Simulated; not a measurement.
# Timings for MgNb2Te4OCl10: PBE and r²SCAN

The system is a periodic cell of composition MgNb2Te4OCl10. A run at the r²SCAN level (18 atoms, 5×4×4 k mesh) needed 8.7 min, on 2 threads of an Arm Neoverse V1.

Cell: 18 atoms, space group P1, edges of 6.723, 8.931 and 9.802 Å, angles of 80.1°, 87° and 73.6°, 30.90 Å³ per atom. Single points with forces, stress, populations and field gradients, computed with an electronic-structure code. Settings: no spin polarisation. Each one ran with 2 threads of an Arm Neoverse V1.
- PBE (plane waves to 420 eV with PAW; 5×4×3 mesh): 3.4 min; no gap, pressure −0.6 GPa, largest force 0.444 eV/Å
- r²SCAN (plane waves to 500 eV with PAW; 5×4×4 mesh; also fields on a grid): 8.7 min; no gap, pressure −1.6 GPa, largest force 0.709 eV/Å

No cost ratio is given, since the runs differ in settings.

The r²SCAN run was launched with `dft run input.yaml --threads 2 --pin off --max-ram 5120MiB --backend cpu --events-out ev --progress --plain --runs-dir out`.

Times are wall-clock times, each measured once on a shared host, where other jobs can slow it. The times of the program are those of a development build of December 2026. The results hold for the settings shown, and need not be converged.
